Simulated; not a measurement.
# What HF and r²SCAN cost for CH6BGeLi

CH6BGeLi has 10 atoms, and is taken here as neutral and with spin multiplicity 1. A run at the r²SCAN-D4/def2-SVP level (99 basis functions) finished in 2.9 s, on 2 threads of an Arm Neoverse V1. Every run below took under ten seconds.

Neighbour distances include: Ge–C 2.06 Å, B–C 1.53 Å, Li–C 2.15 Å, Li–B 2.25 Å. Single points, run with an electronic-structure code. Each one ran with 2 threads of an Arm Neoverse V1.

| Method | Basis | Energy (hartree) | Wall time | Notes |
| --- | --- | --- | --- | --- |
| r²SCAN-D4 | def2-SVP (99 functions) | −2150.59744 | 2.9 s | no search from other starts |
| HF | STO-3G (39 functions) | −2124.24594 | 0.22 s |  |

No ratio is drawn from the two times, since the runs differ in settings.

The r²SCAN-D4/def2-SVP run was launched with `dft run input.yaml --threads 2 --pin off --max-ram 4350MiB --events-out events.jsonl --progress --plain --runs-dir runs`.

Each time is the wall time of a single run on a host shared with other jobs, which makes it rough. The program was a development build of December 2026, and later builds may differ in speed. Unless noted, its times include a search for a lower state from other starts. Results belong to these settings; their convergence is not shown here.
